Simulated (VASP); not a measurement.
# Timings for HoBi2O4Cl: PBE and r²SCAN

The system is a crystal of composition HoBi2O4Cl. A run at the r²SCAN level (8 atoms, 5×5×2 shifted k mesh) needed 52 min in VASP, with 1 MPI rank on an Intel Xeon Platinum 8375C (Ice Lake).

Cell: 8 atoms, space group P4/mmm, edges of 3.835, 3.835 and 8.862 Å, angles of 90°, 16.29 Å³ per atom. Single point with forces and stress, computed with VASP 6.6.1. Settings: plane waves to 800 eV with PAW (Bi_d, Cl, Ho, O); a 5×5×2 shifted k mesh; no spin polarisation; symmetry off. r²SCAN took 52 min with 1 MPI rank on an Intel Xeon Platinum 8375C (Ice Lake). Result: no gap, pressure 2.4 GPa, largest force 0.352 eV/Å.

The time of r²SCAN includes a first step with PBE, which took 24 min.

Another cell: 8 atoms, space group P4/mmm, edges of 3.824, 3.824 and 8.826 Å, angles of 90°, 16.13 Å³ per atom. Single point with forces and stress, computed with VASP 6.6.1. Settings: plane waves to 600 eV with PAW (Bi_d, Cl, Ho, O); a 5×5×2 shifted k mesh; no spin polarisation; symmetry off. PBE+U (U = 6.64 eV on Ho) took 28 min with 1 MPI rank on an Intel Xeon Platinum 8375C (Ice Lake). Result: gap 2.59 eV, pressure 6.4 GPa, largest force 0.336 eV/Å.

Each step of the r²SCAN run was launched with `mpirun -np 1 vasp_std > vasp.out`.

Times are wall-clock times, each measured once on a shared host, where other jobs can slow it. Gaps are read on the k mesh, which can miss the band edges. Results belong to these settings; their convergence is not shown here.
